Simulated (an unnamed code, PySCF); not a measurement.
How long does CCSD(T) take for SiNH6?

SiNH6 has 8 atoms, and is taken here with a charge of +1 and with spin multiplicity 1. A run at the CCSD(T)/def2-TZVPP level (157 basis functions) took 55 s in PySCF, on 2 threads of an Intel Xeon 6975P-C (Granite Rapids).

Neighbour distances: Si–N 1.90 Å, Si–H 1.47 Å, N–H 1.02 Å. Single points, run with PySCF 2.14.0. Settings: def2-TZVPP (157 functions); density fitting. Each run used 2 threads of an Intel Xeon 6975P-C (Granite Rapids).

Method     Energy (hartree)  Correlation energy (hartree)  HOMO–LUMO gap (eV)  Wall time  Notes
PBE-D4     −347.41770        –                             7.39                3.9 s
SVWN5      −345.98173        –                             7.23                2.6 s
r²SCAN-D4  −347.58441        –                             8.28                6.0 s
B3LYP-D4   −347.68034        –                             9.18                3.6 s
PBE0-D4    −347.45700        –                             9.68                3.3 s
ωB97M-V    −347.58494        –                             13.61               20 s
B2PLYP     −347.47748        –                             –                   3.6 s      6 frozen orbitals
MP2        −347.04643        −0.34598                      –                   0.76 s     6 frozen orbitals
CCSD(T)    −347.09269        −0.39224                      –                   55 s       6 frozen orbitals

With matching settings and hardware, ωB97M-V took about 5.1 times as long as PBE-D4, B2PLYP about as long and CCSD(T) about 14 times. No ratio to PBE-D4 is drawn for MP2, because of a very short run. MP2 gives 88 % of the correlation energy of CCSD(T).

Neighbour distances: Si–N 1.90 Å, Si–H 1.47 Å, N–H 1.02 Å. Single points, run with the unnamed code. Settings: def2-TZVPP (157 functions). Each one ran with 2 threads of an Arm Neoverse V1.

Method     Energy (hartree)  Correlation energy (hartree)  Notes
PBE-D4     −347.41761        –
r²SCAN-D4  −347.58434        –
B3LYP-D4   −347.68027        –
CCSD(T)    −347.09243        −0.39196                      6 frozen orbitals

The CCSD(T) (PySCF) run was launched with:
    python input.py

Times are wall-clock times, each measured once on a shared host, where other jobs can slow it. The results hold for the settings shown, and need not be converged.
